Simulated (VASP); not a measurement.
How long does r²SCAN take for CmB?

The system is a crystal of composition CmB. A run at the r²SCAN level (4 atoms, 10×10×6 k mesh) needed 31 min in VASP, with 1 MPI rank on an AMD EPYC (Zen 5).

Cell: 4 atoms, space group P-6m2, edges of 3.787, 3.787 and 6.064 Å, angles of 90°, 90° and 120°, 18.83 Å³ per atom. Single point with forces, stress and populations, run with VASP 6.6.1. Settings: plane waves to 800 eV with PAW (B, Cm); a 10×10×6 k mesh; spin-polarised. r²SCAN took 31 min with 1 MPI rank on an AMD EPYC (Zen 5). Result: no gap, pressure 0.3 GPa.

The time of r²SCAN includes a first step with PBE, which took 11 min.

Another cell: 2 atoms, space group P-6m2, edges of 3.768, 3.768 and 2.983 Å, angles of 90°, 90° and 120°, 18.34 Å³ per atom. Single point with forces, stress and populations, computed with VASP 6.6.1. Settings: plane waves to 500 eV with PAW (B, Cm); a 6×6×6 k mesh; spin-polarised. PBE took 50 s with 1 MPI rank on an AMD EPYC (Zen 5). Result: no gap, pressure −0.8 GPa, net moment 6.38 μB.

Each step of the r²SCAN run was launched with:
    mpirun -np 1 vasp_std > vasp.out

Each time is the wall time of a single run on a shared host, where other jobs can slow it. Some runs may not have reached the lowest state. Results belong to these settings; their convergence is not shown here.
